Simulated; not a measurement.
# Sn2GeSe2: results and run times by method

The system is a crystal of composition Sn2GeSe2. A run at the r²SCAN level (5 atoms, 12×12×4 k mesh) needed 60 s, on 1 thread of an AMD EPYC 9R45 (Zen 5).

Cell: 5 atoms, space group P-3m1, edges of 3.908, 3.908 and 9.677 Å, angles of 90°, 90° and 120°, 25.60 Å³ per atom. Single points with forces, stress, bands on a path, DOS, Bader charges, populations and fields on a grid, computed with an electronic-structure code. Settings: a 12×12×4 k mesh; no spin polarisation. Each run used 1 thread of an AMD EPYC 9R45 (Zen 5).

| Method | Basis | Gap (eV) | Pressure (GPa) | Largest force (eV/Å) | Wall time |
| --- | --- | --- | --- | --- | --- |
| PBE | PAW, 420 eV | none | 0.0 | 0.004 | 40 s |
| r²SCAN | PAW, 500 eV | none | −1.3 | 0.020 | 60 s |

No cost ratio is given, since the runs differ in settings.

The r²SCAN run was launched with `dft run input.yaml --threads 1 --pin off --max-ram 2560MiB --backend cpu --events-out ev --progress --plain --runs-dir out`.

Times are wall-clock times, each measured once on a shared host, where other jobs can slow it. The program was a development build of December 2026, and later builds may differ in speed. The results hold for the settings shown, and need not be converged.
